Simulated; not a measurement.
# CH6GeOSi at 8 levels of theory: results, times and hardware

CH6GeOSi (SMILES [SiH3][CH]1[O][GeH2]1) has 10 atoms, and is taken here as neutral and with spin multiplicity 1. A run at the CCSD(T)/def2-TZVPP level (236 basis functions) took 1.7 min, on 4 threads of an AMD EPYC 7B13 (Zen 3). Every run below took under five minutes.

Neighbour distances include: Ge–O 1.82 Å, Ge–C 1.91 Å, Si–C 1.87 Å, C–O 1.45 Å. Single points, computed with an electronic-structure code. Hardware for each run: 4 threads of an AMD EPYC 7B13 (Zen 3).

| Method | Basis | Energy (hartree) | Correlation energy (hartree) | HOMO–LUMO gap (eV) | Dipole (D) | Wall time | Notes |
| --- | --- | --- | --- | --- | --- | --- | --- |
| PBE-D4 | def2-TZVPP (236 functions) | −2482.84078 | – | 4.35 | 2.11 | 2.0 s | also forces |
| r²SCAN-D4 | def2-TZVPP (236 functions) | −2483.34125 | – | 4.79 | 2.16 | 3.5 s | also forces |
| PBE0-D4 | def2-TZVPP (236 functions) | −2482.92550 | – | 6.38 | – | 2.9 s |  |
| ωB97M-V | def2-TZVPP (236 functions) | −2483.24493 | – | 10.36 | 2.41 | 9.0 s | also forces |
| ωB97X-V | def2-TZVPP (236 functions) | −2483.16285 | – | 10.63 | – | 6.0 s |  |
| B2PLYP | def2-TZVPP (236 functions) | −2482.85809 | – | – | – | 4.4 s | 16 frozen orbitals |
| MP2 | def2-QZVPP (453 functions) | −2481.67033 | −1.09645 | – | – | 21 s | 16 frozen orbitals |
| CCSD(T) | def2-TZVPP (236 functions) | −2481.37565 | −0.85868 | – | – | 1.7 min | 16 frozen orbitals |

On like hardware and at like settings, r²SCAN-D4/def2-TZVPP took about 1.8 times as long as PBE-D4/def2-TZVPP, and ωB97M-V/def2-TZVPP about 4.6 times. No ratio to PBE-D4/def2-TZVPP is drawn for the other higher levels, since the runs differ in settings.

The CCSD(T)/def2-TZVPP run was launched with `dft run in.yaml --threads 4 --pin off --events-out ev --progress --plain --max-ram 10444MiB`.

Each time is the wall time of a single run on a host shared with other jobs, which makes it rough. The program was a development build of December 2026, and later builds may differ in speed. Unless noted, its times include a search for a lower state from other starts. The results hold for the settings shown, and need not be converged.
